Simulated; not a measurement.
# How long does CCSD(T) take for CH3LiZn?

CH3LiZn has 6 atoms, and is taken here as neutral and with spin multiplicity 1. A run at the CCSD(T)/def2-TZVPP level (156 basis functions) needed 20 s, on 2 threads of an AMD EPYC 7R43 (Zen 3). Every run below took under a minute.

Neighbour distances: Zn–C 1.90 Å, Li–C 1.95 Å, Zn–H 1.56 Å, C–H 1.10 Å. Single points, computed with an electronic-structure code. Settings: def2-TZVPP (156 functions). Each one ran with 2 threads of an AMD EPYC 7R43 (Zen 3).
- PBE-D4: 1.4 s; energy −1826.45039 hartree
- r²SCAN-D4: 3.0 s; energy −1826.75117 hartree
- B3LYP-D4: 2.2 s; energy −1826.86480 hartree
- PBE0-D4: 2.1 s; energy −1826.47567 hartree, HOMO–LUMO gap 3.85 eV
- ωB97M-V: 6.0 s; energy −1826.66196 hartree
- CCSD(T) (10 frozen orbitals): 20 s; energy −1825.56287 hartree, correlation energy −0.74678 hartree

At the same numerical settings on the same kind of machine, r²SCAN-D4 took about 2.1 times as long as PBE-D4, ωB97M-V about 4.1 times and CCSD(T) about 13 times.

The CCSD(T) run was launched with `dft run in.yaml --threads 2 --pin off --events-out ev --progress --plain --max-ram 4352MiB`.

Times are wall-clock times, each measured once on a shared host, where other jobs can slow it. The times of the program are those of a development build of December 2026. Unless noted, its times include a search for a lower state from other starts. Results belong to these settings; their convergence is not shown here.
